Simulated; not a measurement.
# What PBE and CCSD(T) cost for CH5SSi

CH5SSi (SMILES [CH2-]S[SiH3]) has 8 atoms, and is taken here with a charge of −1 and with spin multiplicity 1. A run at the CCSD(T)/def2-TZVPPD level (221 basis functions) finished in 83 s, on 2 threads of an Arm Neoverse V1. Every run below took under five minutes.

Neighbour distances: Si–S 2.12 Å, C–S 1.78 Å, Si–H 1.50 to 1.52 Å, C–H 1.10 Å. Single points, computed with an electronic-structure code. Settings: def2-TZVPPD (221 functions). Each one ran with 2 threads of an Arm Neoverse V1.

| Method | Energy (hartree) | Correlation energy (hartree) | HOMO–LUMO gap (eV) | Wall time | Notes |
| --- | --- | --- | --- | --- | --- |
| PBE-D4 | −728.44894 | – | – | 2.9 s |  |
| r²SCAN-D4 | −728.74233 | – | – | 6.5 s |  |
| B3LYP-D4 | −728.87921 | – | – | 4.2 s |  |
| PBE0-D4 | −728.51228 | – | 3.41 | 3.9 s |  |
| ωB97M-V | −728.74289 | – | – | 15 s |  |
| CCSD(T) | −727.80829 | −0.57535 | – | 83 s | 11 frozen orbitals |

With matching settings and hardware, r²SCAN-D4 took about 2.2 times as long as PBE-D4, ωB97M-V about 5.0 times and CCSD(T) about 29 times. The highest filled level lies above zero in at least one run, where the extra charge is then held only by the finite basis.

The CCSD(T) run was launched with `dft run in.yaml --threads 2 --pin off --events-out ev --progress --plain --max-ram 4352MiB`.

Times are wall-clock times, each measured once on a shared host, where other jobs can slow it. The program was a development build of December 2026, and later builds may differ in speed. Unless noted, its times include a search for a lower state from other starts. The results hold for the settings shown, and need not be converged.
